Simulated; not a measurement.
# What PBE and CCSD(T) cost for SnNH5S

SnNH5S has 8 atoms, and is taken here as neutral and with spin multiplicity 1. A run at the CCSD(T)/def2-TZVPP level (193 basis functions) needed 64 s, on 4 threads of an Intel Xeon at 2.5 GHz.

Neighbour distances include: Sn–S 2.33 Å, Sn–N 2.13 Å, Sn–H 1.71 Å, S–H 1.63 Å. The geometry comes from a search for a transition state. Single points, computed with an electronic-structure code. Settings: core potential. Each one ran with 4 threads of an Intel Xeon at 2.5 GHz.

| Method | Basis | Energy (hartree) | Correlation energy (hartree) | HOMO–LUMO gap (eV) | Wall time | Notes |
| --- | --- | --- | --- | --- | --- | --- |
| BLYP-D4 | def2-TZVPP (193 functions) | −670.20723 | – | – | 2.6 s |  |
| PBE-D4 | def2-TZVPP (193 functions) | −670.03993 | – | – | 2.5 s |  |
| B97M-V | def2-TZVPP (193 functions) | −670.16966 | – | – | 8.5 s |  |
| r²SCAN-D4 | def2-TZVPP (193 functions) | −670.30195 | – | – | 4.5 s |  |
| B3LYP-D4 | def2-TZVPP (193 functions) | −670.38018 | – | – | 3.5 s |  |
| PBE0-D4 | def2-TZVPP (193 functions) | −670.08269 | – | 5.44 | 3.8 s |  |
| ωB97M-V | def2-TZVPP (193 functions) | −670.16919 | – | – | 12 s |  |
| PBE-QIDH | def2-TZVPP (193 functions) | −669.78716 | – | – | 7.5 s | 10 frozen orbitals |
| MP2 | def2-QZVPP (359 functions) | −669.26095 | −0.99818 | – | 23 s | 10 frozen orbitals |
| RPA@PBE | def2-TZVPP (193 functions) | −669.36714 | −1.16963 | – | 6.5 s | 10 frozen orbitals |
| CCSD(T) | def2-TZVPP (193 functions) | −669.05123 | −0.80466 | – | 64 s | 10 frozen orbitals |

With matching settings and hardware, PBE-QIDH/def2-TZVPP took about 3.0 times as long as PBE-D4/def2-TZVPP, RPA@PBE/def2-TZVPP about 2.6 times and CCSD(T)/def2-TZVPP about 25 times. No ratio to PBE-D4/def2-TZVPP is drawn for MP2/def2-QZVPP, since the runs differ in settings.

The CCSD(T)/def2-TZVPP run was launched with `dft run in.yaml --threads 4 --pin off --events-out ev --progress --plain --max-ram 9574MiB`.

Each time is the wall time of a single run on a host shared with other jobs, which makes it rough. The program was a development build of December 2026, and later builds may differ in speed. Unless noted, its times include a search for a lower state from other starts. Results belong to these settings; their convergence is not shown here.
